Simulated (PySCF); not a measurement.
# How long does PBE0 take for C7H9NO?

C7H9NO (SMILES CC(=O)NC1=CC=CC1) has 18 atoms, and is taken here as neutral and with spin multiplicity 1. A TDDFT calculation at the PBE0/def2-SVPD level (255 basis functions) needed 66 s in PySCF, on 1 thread of an Arm Neoverse V1. Every run below took under five minutes.

Neighbour distances include: C–O 1.21 Å, C–N 1.37 to 1.39 Å, C–C 1.34 to 1.51 Å, N–H 1.01 Å. TDDFT calculation with polarisability, run with PySCF 2.14.0 (with in-house routines). Settings: def2-SVPD (255 functions); density fitting. PBE0 (6 singlets and 2 triplets) took 66 s on 1 thread of an Arm Neoverse V1. Result: lowest singlet excitation 4.50 eV, HOMO–LUMO gap 5.14 eV.

Neighbour distances include: C–O 1.21 Å, C–N 1.37 to 1.39 Å, C–C 1.34 to 1.51 Å, N–H 1.01 Å. TDDFT calculation with polarisability, computed with PySCF 2.14.0 (with in-house routines). Settings: def2-SVP (171 functions); density fitting. LDA (6 singlets and 2 triplets) took 22 s on 1 thread of an Arm Neoverse V2. Result: lowest singlet excitation 4.29 eV, HOMO–LUMO gap 3.29 eV.

Times are wall-clock times, each measured once on a shared host, where other jobs can slow it. The results hold for the settings shown, and need not be converged.
